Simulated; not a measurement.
# CH5Al2FOS at 11 levels of theory: results, times and hardware

CH5Al2FOS has 11 atoms, and is taken here as neutral and with spin multiplicity 1. A run at the CCSD(T)/def2-TZVPP level (289 basis functions) needed 3.2 min, on 4 threads of an Intel Xeon Platinum 8488C (Sapphire Rapids).

Neighbour distances include: Al–S 2.50 Å, Al–Al 2.55 Å, Al–F 1.66 Å, C–S 1.85 Å. Single points, run with an electronic-structure code. Each one ran with 4 threads of an Intel Xeon Platinum 8488C (Sapphire Rapids).

| Method | Basis | Energy (hartree) | Correlation energy (hartree) | HOMO–LUMO gap (eV) | Dipole (D) | Wall time | Notes |
| --- | --- | --- | --- | --- | --- | --- | --- |
| LDA | def2-TZVPP (289 functions) | −1094.46933 | – | 3.35 | – | 1.9 s |  |
| revPBE-D4 | def2-TZVPP (289 functions) | −1099.26686 | – | 3.47 | – | 3.7 s |  |
| B97M-V | def2-TZVPP (289 functions) | −1099.21985 | – | 3.69 | – | 12 s |  |
| r²SCAN-D4 | def2-TZVPP (289 functions) | −1099.31628 | – | 3.84 | 2.91 | 6.0 s | also forces |
| HSE06-D4 | def2-TZVPP (289 functions) | −1098.88100 | – | 4.49 | – | 6.5 s |  |
| LC-ωPBE | def2-TZVPP (289 functions) | −1099.08936 | – | 9.78 | – | 4.4 s |  |
| PBE0-D4 | def2-TZVPP (289 functions) | −1098.91086 | – | 5.26 | – | 4.6 s |  |
| PBE-QIDH | def2-TZVPP (289 functions) | −1098.61484 | – | – | – | 9.0 s | 18 frozen orbitals |
| MP2 | def2-QZVPP (531 functions) | −1097.82359 | −1.08186 | – | – | 19 s | 18 frozen orbitals |
| RPA@PBE | def2-TZVPP (289 functions) | −1098.24898 | −1.62141 | – | – | 4.4 s | 18 frozen orbitals |
| CCSD(T) | def2-TZVPP (289 functions) | −1097.78769 | −1.08172 | – | – | 3.2 min | 18 frozen orbitals |

With matching settings and hardware, PBE-QIDH/def2-TZVPP took about 4.7 times as long as LDA/def2-TZVPP, RPA@PBE/def2-TZVPP about 2.3 times and CCSD(T)/def2-TZVPP about 99 times. No ratio to LDA/def2-TZVPP is drawn for r²SCAN-D4/def2-TZVPP or MP2/def2-QZVPP, since the runs differ in settings.

The CCSD(T)/def2-TZVPP run was launched with `dft run in.yaml --threads 4 --pin off --events-out ev --progress --plain --max-ram 10444MiB`.

Each time is the wall time of a single run on a host shared with other jobs, which makes it rough. The times of the program are those of a development build of December 2026. Unless noted, its times include a search for a lower state from other starts. Results belong to these settings; their convergence is not shown here.
